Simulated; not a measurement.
# What HF and r²SCAN cost for CH4SiSn

CH4SiSn (SMILES [CH3][Sn]#[SiH]) has 7 atoms, and is taken here as neutral and with spin multiplicity 1. A run at the r²SCAN-D4/def2-SVP level (78 basis functions) finished in 3.6 s, on 1 thread of an Intel Xeon at 2.5 GHz (Skylake/Cascade Lake). Every run below took under ten seconds.

Neighbour distances: Sn–Si 2.59 Å, Sn–C 2.27 Å, Si–H 1.51 Å, C–H 1.09 Å. Single points, computed with an electronic-structure code. Each run used 1 thread of an Intel Xeon at 2.5 GHz (Skylake/Cascade Lake).
- r²SCAN-D4 (def2-SVP, 78 functions; no search from other starts; core potential): 3.6 s; energy −544.12012 hartree
- HF (STO-3G, 45 functions): 1.8 s; energy −6288.52171 hartree

No cost ratio is given, since the runs differ in settings.

The r²SCAN-D4/def2-SVP run was launched with `dft run input.yaml --threads 1 --pin off --max-ram 2610MiB --events-out events.jsonl --progress --plain --runs-dir runs`.

Each time is the wall time of a single run on a shared host, where other jobs can slow it. The times of the program are those of a development build of December 2026. Unless noted, its times include a search for a lower state from other starts. The results hold for the settings shown, and need not be converged.
